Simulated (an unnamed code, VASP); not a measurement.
# What PBE and r²SCAN cost for PrCuGa3

The system is a crystal of composition PrCuGa3. A run at the r²SCAN level (5 atoms, 6×6×6 k mesh) needed 39 min in VASP, with 1 MPI rank on an Intel Xeon Platinum 8488C (Sapphire Rapids).

Cell: 5 atoms, space group I4mm, edges of 6.030 Å, angles of 139.1°, 139.1° and 59.2°, 18.58 Å³ per atom. Single point with forces, stress, populations and analysis of states, run with the unnamed code. Settings: plane waves to 420 eV with PAW; a 14×14×14 k mesh; spin-polarised; PBE. Result: no gap, pressure 1.8 GPa, net moment 2.22 μB.

Another cell: 5 atoms, space group I4mm, edges of 6.097 Å, angles of 139.1°, 139.1° and 59.2°, 19.21 Å³ per atom. Single point with forces and stress, computed with VASP 6.6.1. Settings: plane waves to 800 eV with PAW (Cu, Ga_d, Pr); a 6×6×6 k mesh; no spin polarisation. r²SCAN took 39 min with 1 MPI rank on an Intel Xeon Platinum 8488C (Sapphire Rapids). Result: no gap, pressure −4.2 GPa, largest force 0.126 eV/Å.

The time of r²SCAN includes a first step with PBE, which took 8.6 min. A busy host probably lengthened the run of r²SCAN.

Each step of the r²SCAN run was launched with `mpirun -np 1 vasp_std > vasp.out`.

Times are wall-clock times, each measured once on a shared host, where other jobs can slow it. The unnamed code was a development build of December 2026. Some runs may not have reached the lowest state. Results belong to these settings; their convergence is not shown here.
